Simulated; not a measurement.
# How long does r²SCAN take for ZnGa63O96?

The system is a supercell of composition ZnGa63O96. A run at the r²SCAN level (160 atoms, 1×1×1 k mesh) took 9.6 s, on one NVIDIA H100 GPU and 4 threads of an AMD EPYC 7R13 (Zen 3). Every run below took under five minutes.

Cell: 160 atoms, edges of 12.456, 12.333 and 11.754 Å, angles of 90°, 103.7° and 90°, 10.96 Å³ per atom. Single points with forces, run with an electronic-structure code. Settings: spin-polarised; total moment held. Each run used one NVIDIA H100 GPU and 4 threads of an AMD EPYC 7R13 (Zen 3).

| Method | Basis | k mesh | Gap (eV) | Largest force (eV/Å) | Net moment (μB) | Wall time | Notes |
| --- | --- | --- | --- | --- | --- | --- | --- |
| PBE | PAW (an earlier set), 420 eV | 2×2×2 shifted | 0.03 | 0.051 | 1.00 | 74 s | started from an earlier run; also populations, field gradients and analysis of states |
| r²SCAN | PAW (an earlier set), 500 eV | 1×1×1 | 0.04 | 0.220 | 1.00 | 9.6 s |  |

No ratio is drawn from the two times, since the runs differ in settings.

Each time is the wall time of a single run on a shared host, where other jobs can slow it. Other jobs may have used the GPU too. The times of the program are those of a development build of December 2026. With spin, its times can include a search for a lower state. Gaps lie between the cell's highest filled and lowest empty level on the k mesh. The results hold for the settings shown, and need not be converged.
